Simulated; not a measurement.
# The cost of calculations on FeCl2

The system is a crystal of composition FeCl2. A run at the r²SCAN level (6 atoms, 6×6×6 k mesh) took 25 min, on 1 thread of an Intel Xeon Platinum 8488C (Sapphire Rapids).

Starting cell: 3 atoms, space group P-3m1, edges of 3.585, 3.585 and 5.735 Å, angles of 90°, 90° and 120°, 21.28 Å³ per atom. Relaxation of cell and atoms, computed with an electronic-structure code. Further output: populations. Settings: plane waves to 420 eV with PAW; a 12×12×8 k mesh; spin-polarised. PBE took 2.2 min on 1 thread of an Intel Xeon 6975P-C (Granite Rapids). Result: relaxed volume 24.49 Å³/atom, no gap, net moment 4.00 μB.

Another cell: 6 atoms, space group P-3m1, edges of 6.863, 3.638 and 6.863 Å, angles of 74.6°, 116° and 74.6°, 22.23 Å³ per atom. Single point with forces, stress and fields on a grid, computed with an electronic-structure code. Settings: plane waves to 500 eV with PAW; a 6×6×6 k mesh; spin-polarised. r²SCAN took 25 min on 1 thread of an Intel Xeon Platinum 8488C (Sapphire Rapids). Result: pressure −2.7 GPa, largest force 0.416 eV/Å, net moment 8.00 μB.

The r²SCAN run was launched with `dft run input.yaml --threads 1 --pin off --max-ram 2560MiB --backend cpu --events-out ev --progress --plain --runs-dir out`.

Each time is the wall time of a single run on a shared host, where other jobs can slow it. The times of the program are those of a development build of December 2026. With spin, its times can include a search for a lower state. Results belong to these settings; their convergence is not shown here.
